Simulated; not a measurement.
# The cost of calculations on Si24O47

The system is a supercell of composition Si24O47 with a charge of −1 per cell. A run at the HSE06 level (71 atoms, 1×1×1 k mesh) finished in 31 s, on one NVIDIA H100 GPU and 4 threads of an AMD EPYC 7R13 (Zen 3), building on an earlier run.

Cell: 71 atoms, edges of 10.042, 10.042 and 11.019 Å, angles of 90°, 90° and 120°, 13.55 Å³ per atom. Single points with forces, run with an electronic-structure code. Settings: a 1×1×1 k mesh; spin-polarised; total moment held. Hardware for each run: one NVIDIA H100 GPU and 4 threads of an AMD EPYC 7R13 (Zen 3).

| Method | Basis | Gap (eV) | Largest force (eV/Å) | Net moment (μB) | Wall time | Notes |
| --- | --- | --- | --- | --- | --- | --- |
| PBE | PAW (an earlier set), 420 eV | 0.03 | 0.018 | 1.00 | 2.1 s | started from an earlier run |
| r²SCAN | PAW (an earlier set), 500 eV | 0.07 | 0.337 | 1.00 | 2.5 s |  |
| HSE06 | PAW (an earlier set), 420 eV | 0.25 | 0.454 | 1.00 | 31 s | started from an earlier run; also populations, field gradients and analysis of states |

No ratio to PBE is drawn for r²SCAN or HSE06, since the runs differ in settings. From PBE to HSE06 the gap goes from 0.03 to 0.25 eV. At one k point in this cell, the results of HSE06 may be off.

Times are wall-clock times, each measured once on a host shared with other jobs, which makes it rough. Other jobs may have used the GPU too. The times of the program are those of a development build of December 2026. With spin, its times can include a search for a lower state. Gaps lie between the cell's highest filled and lowest empty level on the k mesh. The 1×1×1 mesh is coarse, and a denser one would cost more. Results belong to these settings; their convergence is not shown here.
